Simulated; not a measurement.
# Timings for BaSn2: PBE and r²SCAN

The system is a crystal of composition BaSn2. A relaxation of cell and atoms at the r²SCAN level (3 atoms, 9×9×6 k mesh) finished in 80 s, on 1 thread of an Arm Neoverse V2. Every run below took under five minutes.

Starting cell: 3 atoms, space group P-3m1, edges of 4.714, 4.714 and 5.644 Å, angles of 90°, 90° and 120°, 36.20 Å³ per atom. Relaxations of cell and atoms, computed with an electronic-structure code. Settings: no spin polarisation.
- PBE-D3(BJ) (plane waves to 420 eV with PAW; 12×12×6 mesh): 80 s on 1 thread of an Arm Neoverse V1; relaxed volume 34.89 Å³/atom, gap 0.07 eV
- r²SCAN (plane waves to 500 eV with PAW; 9×9×6 mesh): 80 s on 1 thread of an Arm Neoverse V2; relaxed volume 35.96 Å³/atom, gap 0.06 eV

No cost ratio is given, since the runs differ in hardware and settings.

The r²SCAN run was launched with `dft run input.yaml --threads 1 --pin off --max-ram 2560MiB --backend cpu --events-out ev --progress --plain --runs-dir out`.

Each time is the wall time of a single run on a host shared with other jobs, which makes it rough. The program was a development build of December 2026, and later builds may differ in speed. Gaps are read on the k mesh, which can miss the band edges. Results belong to these settings; their convergence is not shown here.
